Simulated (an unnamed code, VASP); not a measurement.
# In2S2: results and run times by method

The system is a slab of composition In2S2. A run at the HSE06 level (4 atoms, 6×6×1 k mesh) finished in 78 s in the unnamed code, on one NVIDIA H100 GPU and 2 threads of an AMD EPYC 7R13 (Zen 3).

Cell: 4 atoms, edges of 3.882, 3.882 and 33.509 Å, angles of 90°, 90° and 120°. Single points with forces, stress and bands on a path, computed with the unnamed code. Settings: no spin polarisation.

| Method | Basis | k mesh | Gap (eV) | Largest force (eV/Å) | Wall time | Hardware |
| --- | --- | --- | --- | --- | --- | --- |
| PBE | PAW, 420 eV | 12×12×1 | 1.78 | 0.223 | 16 s | 2 threads, AMD EPYC 7R13 (Zen 3) |
| r²SCAN | PAW, 500 eV | 12×12×1 | 2.21 | 0.001 | 24 s | 2 threads, AMD EPYC 7R13 (Zen 3) |
| HF | PAW, 420 eV | 6×6×1 | 8.40 | 0.544 | 98 s | 1 × NVIDIA H100 + 2 threads, AMD EPYC 7R13 (Zen 3) |
| HSE06 | PAW, 420 eV | 6×6×1 | 2.64 | 0.098 | 78 s | 1 × NVIDIA H100 + 2 threads, AMD EPYC 7R13 (Zen 3) |
| PBE0 | PAW, 420 eV | 6×6×1 | 3.32 | 0.112 | 68 s | 1 × NVIDIA H100 + 2 threads, AMD EPYC 7R13 (Zen 3) |

No ratio to PBE is drawn for r²SCAN, HSE06 or PBE0, since the runs differ in hardware or settings.

The cell is the same as above. Single points with forces and stress, computed with VASP 6.6.1. Settings: a 6×6×1 k mesh; no spin polarisation.

| Method | Basis | Gap (eV) | Largest force (eV/Å) | Hardware |
| --- | --- | --- | --- | --- |
| PBE | PAW (In_d, S), 400 eV | 1.79 | 0.228 | 1 MPI rank, Intel Xeon Platinum 8481C (Sapphire Rapids) |
| r²SCAN | PAW (In_d, S), 440 eV | 2.22 | 0.008 | 1 MPI rank, Intel Xeon Platinum 8481C (Sapphire Rapids) |
| HSE06 | PAW (In_d, S), 400 eV | 2.66 | 0.094 | 4 MPI ranks, Intel Xeon Platinum 8375C (Ice Lake) |

From PBE to HSE06 the gap goes from 1.79 to 2.66 eV.

The starting cell is the same as above. Relaxation of the atoms and part of the cell, run with the unnamed code. Settings: plane waves to 420 eV with PAW; a 6×6×1 k mesh; no spin polarisation. HSE06 took 2.8 min on one NVIDIA H100 GPU and 2 threads of an AMD EPYC 7R13 (Zen 3). Result: gap 2.60 eV.

Another structure of this composition, at the start: 4 atoms, edges of 3.923, 3.923 and 33.509 Å, angles of 90°, 90° and 120°. Relaxations of the atoms and part of the cell, run with the unnamed code. Settings: a 12×12×1 k mesh; no spin polarisation. Each run used one NVIDIA H100 GPU and 2 threads of an AMD EPYC 7R13 (Zen 3).

| Method | Basis | Gap (eV) | Wall time |
| --- | --- | --- | --- |
| LDA | PAW, 420 eV | 1.93 | 18 s |
| r²SCAN | PAW, 500 eV | 2.21 | 30 s |

No ratio is drawn from the two times, since the runs differ in settings.

Each step of the HSE06 (VASP) run was launched with `mpirun -np 4 vasp_std > vasp.out`.

Times are wall-clock times, each measured once on a shared host, where other jobs can slow it. Other jobs may have used the GPU too. The unnamed code was a development build of December 2026, and later builds may differ in speed. Gaps lie between the cell's highest filled and lowest empty level on the k mesh. The results hold for the settings shown, and need not be converged.
